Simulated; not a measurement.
# CH4BFN2 at 2 levels of theory: results, times and hardware

CH4BFN2 has 9 atoms, and is taken here with a charge of −1 and with spin multiplicity 2. A run at the BHLYP/x2c-TZVPPall level (211 basis functions) took 7.5 s, on 2 threads of an AMD EPYC 7B13 (Zen 3). Every run below took under a minute.

Neighbour distances include: B–F 1.57 Å, C–N 1.27 to 1.30 Å, B–C 1.47 Å, N–H 0.94 to 1.17 Å. The geometry need not be a minimum. Single point with forces, run with an electronic-structure code. Settings: cc-pVTZ-DK (206 functions); unrestricted. ωB97X-V took 15 s on 2 threads of an AMD EPYC 7B13 (Zen 3). Result: energy −274.80989 hartree.

Another geometry was used too. Neighbour distances include: B–F 1.48 Å, C–N 1.44 to 1.52 Å, B–C 1.76 Å, N–H 1.12 to 1.14 Å. The geometry need not be a minimum. Single point with forces, computed with an electronic-structure code. Settings: x2c-TZVPPall (211 functions); unrestricted. BHLYP took 7.5 s on 2 threads of an AMD EPYC 7B13 (Zen 3). Result: energy −274.79522 hartree.

The BHLYP/x2c-TZVPPall run was launched with `dft run in.yaml --threads 2 --pin off --events-out ev --progress --plain --max-ram 4352MiB`.

Times are wall-clock times, each measured once on a host shared with other jobs, which makes it rough. The program was a development build of December 2026, and later builds may differ in speed. Unless noted, its times include a search for a lower state from other starts. The results hold for the settings shown, and need not be converged.
